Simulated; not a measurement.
# C5H8O3Sn: results and run times by method

C5H8O3Sn (SMILES CC1=CC(C)=[O+][Sn-]([OH])[O]1) has 17 atoms, and is taken here as neutral and with spin multiplicity 1. A run at the CCSD(T)/def2-TZVPP level (410 basis functions) finished in 30 s, on one NVIDIA H100 GPU and 4 threads of an AMD EPYC 7R13 (Zen 3). Every run below took under a minute.

Neighbour distances include: Sn–O 1.99 to 2.17 Å, C–O 1.27 Å, C–C 1.40 to 1.50 Å, O–H 0.96 Å. Single points, computed with an electronic-structure code. Settings: core potential. Each run used one NVIDIA H100 GPU and 4 threads of an AMD EPYC 7R13 (Zen 3).

| Method | Basis | Energy (hartree) | Correlation energy (hartree) | HOMO–LUMO gap (eV) | Dipole (D) | Wall time | Notes |
| --- | --- | --- | --- | --- | --- | --- | --- |
| BLYP-D4 | def2-TZVPP (410 functions) | −635.45845 | – | 3.40 | – | 11 s |  |
| revPBE-D4 | def2-TZVPP (410 functions) | −635.55683 | – | 3.39 | – | 14 s |  |
| B97M-V | def2-TZVPP (410 functions) | −635.53265 | – | 3.79 | – | 16 s |  |
| r²SCAN-D4 | def2-TZVPP (410 functions) | −635.45326 | – | 3.76 | 3.89 | 10 s | also forces |
| HSE06-D4 | def2-TZVPP (410 functions) | −635.10640 | – | 4.57 | – | 7.5 s |  |
| PBE0-D4 | def2-TZVPP (410 functions) | −635.13017 | – | 5.35 | – | 18 s |  |
| r²SCAN0-D4 | def2-TZVPP (410 functions) | −635.36209 | – | 5.61 | – | 12 s |  |
| B2PLYP | def2-TZVPP (410 functions) | −635.06192 | – | – | – | 9.0 s | 12 frozen orbitals |
| MP2 | def2-QZVPP (778 functions) | −634.37235 | −2.15211 | – | – | 10 s | 12 frozen orbitals |
| RPA@PBE | def2-TZVPP (410 functions) | −634.89439 | −2.81524 | – | – | 15 s | 12 frozen orbitals |
| CCSD(T) | def2-TZVPP (410 functions) | −634.12795 | −1.92948 | – | – | 30 s | 12 frozen orbitals |

No ratio to BLYP-D4/def2-TZVPP is drawn for the higher levels, because of different settings or a GPU on a shared host. A busy host probably lengthened several of these runs.

The CCSD(T)/def2-TZVPP run was launched with `dft run in.yaml --threads 4 --pin off --events-out ev --progress --plain --max-ram 66560MiB --backend cuda --devices 0, --max-vram 37GiB`.

Times are wall-clock times, each measured once on a shared host, where other jobs can slow it. Other jobs may have used the GPU too. The program was a development build of December 2026, and later builds may differ in speed. Unless noted, its times include a search for a lower state from other starts. The results hold for the settings shown, and need not be converged.
